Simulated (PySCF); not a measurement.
# What PBE and B3LYP cost for C2H10BP

C2H10BP (SMILES [BH3-][PH+](C)C) has 14 atoms, and is taken here as neutral and with spin multiplicity 1. An NMR calculation at the B3LYP/pcSseg-2 level (291 basis functions) needed 32 s in PySCF, on 1 thread of an Arm Neoverse V1. Every run below took under a minute.

Neighbour distances include: C–P 1.82 Å, B–P 1.91 Å, P–H 1.42 Å, C–H 1.10 Å. NMR calculations, computed with PySCF 2.14.0 (with in-house routines). Settings: pcSseg-2 (291 functions); density fitting. Each run used 1 thread of an Arm Neoverse V1.

| Method | Mean C shielding (ppm) | Mean H shielding (ppm) | HOMO–LUMO gap (eV) | Wall time |
| --- | --- | --- | --- | --- |
| B97-D | 167.5 | 29.90 | 6.32 | 46 s |
| PBE | 168.0 | 29.66 | 6.21 | 46 s |
| B3LYP | 168.3 | 29.93 | 7.76 | 32 s |
| PBE0 | 173.7 | 29.79 | 8.22 | 32 s |
| mPW1PW91 | 173.1 | 29.84 | 8.24 | 32 s |

At the same numerical settings on the same kind of machine, PBE0 took about 0.70 times as long as PBE. A ratio under one can come from fewer iterations or a quieter host.

Each time is the wall time of a single run on a host shared with other jobs, which makes it rough. Results belong to these settings; their convergence is not shown here.
